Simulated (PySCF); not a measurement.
# Timings for C8H5OS2: ωB97X and PBE0

C8H5OS2 (SMILES [S-]c1ccc(-c2cccs2)o1) has 16 atoms, and is taken here with a charge of −1 and with spin multiplicity 1. An NMR calculation at the PBE0/pcSseg-1 level (226 basis functions) took 40 s in PySCF, on 1 thread of an Arm Neoverse V1. Every run below took under a minute.

Neighbour distances: C–S 1.67 to 1.75 Å, C–O 1.36 to 1.37 Å, C–C 1.36 to 1.41 Å, C–H 1.07 to 1.08 Å. NMR calculation, computed with PySCF 2.14.0 (with in-house routines). Settings: pcSseg-1 (226 functions); density fitting. PBE0 took 40 s on 1 thread of an Arm Neoverse V1. Result: mean C shielding 53.9 ppm, mean H shielding 25.60 ppm, HOMO–LUMO gap 3.08 eV.

Another geometry was used too. Neighbour distances: C–S 1.68 to 1.75 Å, C–O 1.37 to 1.38 Å, C–C 1.37 to 1.42 Å, C–H 1.09 Å. Single point, computed with PySCF 2.14.0 (with in-house routines). Settings: ma-def2-SVP (231 functions); density fitting; continuum solvent, acetonitrile. ωB97X-D3(BJ) took 47 s on 1 thread of an Intel Xeon at 2.7 GHz. Result: energy −1179.25978 hartree, HOMO–LUMO gap 7.34 eV.

Each time is the wall time of a single run on a host shared with other jobs, which makes it rough. The results hold for the settings shown, and need not be converged.
